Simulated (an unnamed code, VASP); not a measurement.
# Hf8O15 at 3 levels of theory: results, times and hardware

The system is a supercell of composition Hf8O15. A run at the HSE06 level (23 atoms, 1×1×1 shifted k mesh) finished in 9.1 s in the unnamed code, on one NVIDIA H100 GPU and 2 threads of an AMD EPYC 7R13 (Zen 3), building on an earlier run.

Cell: 23 atoms, edges of 7.192, 7.352 and 7.330 Å, angles of 58.7°, 60.8° and 60.5°, 11.91 Å³ per atom. Single points with forces, computed with the unnamed code. Settings: no spin polarisation. Each run used one NVIDIA H100 GPU and 2 threads of an AMD EPYC 7R13 (Zen 3).

| Method | Basis | k mesh | Gap (eV) | Largest force (eV/Å) | Wall time | Notes |
| --- | --- | --- | --- | --- | --- | --- |
| PBE | PAW (an earlier set), 420 eV | 2×2×2 shifted | 1.54 | 0.552 | 3.5 s | started from an earlier run; also populations and analysis of states |
| r²SCAN | PAW (an earlier set), 500 eV | 1×1×1 shifted | 2.36 | 0.193 | 2.2 s |  |
| HSE06 | PAW (an earlier set), 420 eV | 1×1×1 shifted | 3.08 | 0.275 | 9.1 s | started from an earlier run; also populations and analysis of states |

No ratio to PBE is drawn for r²SCAN or HSE06, since the runs differ in settings. At one k point in this cell, the results of HSE06 may be off. A busy host probably lengthened the run of r²SCAN.

The cell is the same as above. Single points with forces and stress, computed with VASP 6.6.1. Settings: a 1×1×1 shifted k mesh; no spin polarisation.

| Method | Basis | Gap (eV) | Pressure (GPa) | Largest force (eV/Å) | Hardware | Notes |
| --- | --- | --- | --- | --- | --- | --- |
| PBE | PAW (Hf_pv, O), 520 eV | 1.75 | −5.0 | 0.290 | 1 MPI rank, Intel Xeon (Emerald Rapids) | also fields on a grid |
| r²SCAN | PAW (Hf_pv, O), 580 eV | – | −11.0 | 0.321 | 1 MPI rank, AMD EPYC (Zen 5) | symmetry off |
| HSE06 | PAW (Hf_pv, O), 520 eV | – | −13.0 | 0.406 | 1 MPI rank, AMD EPYC (Zen 5) | PRECFOCK = Fast; symmetry off |

Each step of the HSE06 (VASP) run was launched with `mpirun -np 1 vasp_std > vasp.out`.

Times are wall-clock times, each measured once on a host shared with other jobs, which makes it rough. Other jobs may have used the GPU too. The times of the unnamed code are those of a development build of December 2026. Gaps lie between the cell's highest filled and lowest empty level on the k mesh. The 1×1×1 mesh is coarse, and a denser one would cost more. Results belong to these settings; their convergence is not shown here.
